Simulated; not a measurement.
What PBEsol and HSE06 cost for LiTa36N60

The system is a supercell of composition LiTa36N60 with a charge of +1 per cell. A run at the HSE06 level (97 atoms, 1×1×1 k mesh) finished in 12 s, on one NVIDIA H100 GPU and 4 threads of an AMD EPYC 7R13 (Zen 3). Every run below took under a minute.

Cell: 97 atoms, edges of 11.632, 10.924 and 10.235 Å, angles of 90°, 90° and 110.8°, 12.53 Å³ per atom. Single points with forces, run with an electronic-structure code. Settings: no spin polarisation. Each one ran with one NVIDIA H100 GPU and 4 threads of an AMD EPYC 7R13 (Zen 3).

Method  Basis                         k mesh         Gap (eV)  Largest force (eV/Å)  Wall time
PBEsol  PAW (an earlier set), 420 eV  1×1×1 shifted  1.79      0.287                 2.7 s
r²SCAN  PAW (an earlier set), 500 eV  1×1×1          1.66      0.216                 2.3 s
HSE06   PAW (an earlier set), 420 eV  1×1×1          2.33      0.257                 12 s

No ratio to PBEsol is drawn for r²SCAN or HSE06, since the runs differ in settings.

Each time is the wall time of a single run on a shared host, where other jobs can slow it. Other jobs may have used the GPU too. The times of the program are those of a development build of December 2026. Gaps lie between the cell's highest filled and lowest empty level on the k mesh. The results hold for the settings shown, and need not be converged.
